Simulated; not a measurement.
# C9H24Si9: results and run times by method

C9H24Si9 has 42 atoms, and is taken here with a charge of −1 and with spin multiplicity 2. A run at the B2PLYP/def2-TZVP level (756 basis functions) needed 20 s, on one NVIDIA H100 GPU and 2 threads of an AMD EPYC 7R13 (Zen 3), building on an earlier run. Every run below took under a minute.

Neighbour distances: Si–C 1.90 to 1.91 Å, Si–H 1.51 Å, C–H 1.11 Å. Single points, computed with an electronic-structure code. Settings: def2-TZVP (756 functions); unrestricted; no search from other starts; density fitting. Each run used one NVIDIA H100 GPU and 2 threads of an AMD EPYC 7R13 (Zen 3).
- PBE-D4 (started from an earlier run): 18 s; energy −2961.52391 hartree
- PBE0-D4: 20 s; energy −2961.84071 hartree
- B2PLYP (54 frozen orbitals; started from an earlier run): 20 s; energy −2961.81390 hartree

No ratio to PBE-D4 is drawn for PBE0-D4 or B2PLYP, because of different settings or a start from an earlier run. The highest filled level lies above zero in at least one run, where the extra charge is then held only by the finite basis.

The B2PLYP run was launched with `dft run in.yaml --threads 2 --pin off --events-out ev --progress --plain --max-ram 32768MiB --backend cuda --devices 0, --max-vram 18GiB`.

Times are wall-clock times, each measured once on a host shared with other jobs, which makes it rough. Other jobs may have used the GPU too. The times of the program are those of a development build of December 2026. Results belong to these settings; their convergence is not shown here.
